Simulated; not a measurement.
# How long does CCSD(T) take for C4H4O3S2?

C4H4O3S2 (SMILES CSc1oc(=O)oc1S) has 13 atoms, and is taken here as neutral and with spin multiplicity 1. A run at the CCSD(T)/def2-SVP level (154 basis functions) took 52 s, on 4 threads of an Arm Neoverse V1. Every run below took under a minute.

Neighbour distances include: C–S 1.73 to 1.82 Å, C–O 1.19 to 1.39 Å, C–C 1.36 Å, S–H 1.36 Å. Single points, run with an electronic-structure code. Each run used 4 threads of an Arm Neoverse V1.

| Method | Basis | Energy (hartree) | Correlation energy (hartree) | Wall time | Notes |
| --- | --- | --- | --- | --- | --- |
| MP2 | def2-TZVPP (357 functions) | −1175.27176 | −1.66835 | 14 s | 17 frozen orbitals |
| CCSD(T) | def2-SVP (154 functions) | −1174.29603 | −1.42297 | 52 s | 17 frozen orbitals |

No cost ratio is given, since the runs differ in settings.

Another geometry was used too. Neighbour distances include: C–S 1.74 to 1.81 Å, C–O 1.18 to 1.38 Å, C–C 1.35 Å, S–H 1.33 Å. Single point, run with an electronic-structure code. Settings: def2-SVP (154 functions); no search from other starts. r²SCAN-D4 took 2.3 s on 4 threads of an Arm Neoverse V1. Result: energy −1176.08654 hartree.

The CCSD(T)/def2-SVP run was launched with `dft run input.yaml --threads 4 --pin off --max-ram 7830MiB --events-out events.jsonl --progress --plain --runs-dir runs`.

Each time is the wall time of a single run on a shared host, where other jobs can slow it. The program was a development build of December 2026, and later builds may differ in speed. Unless noted, its times include a search for a lower state from other starts. Results belong to these settings; their convergence is not shown here.
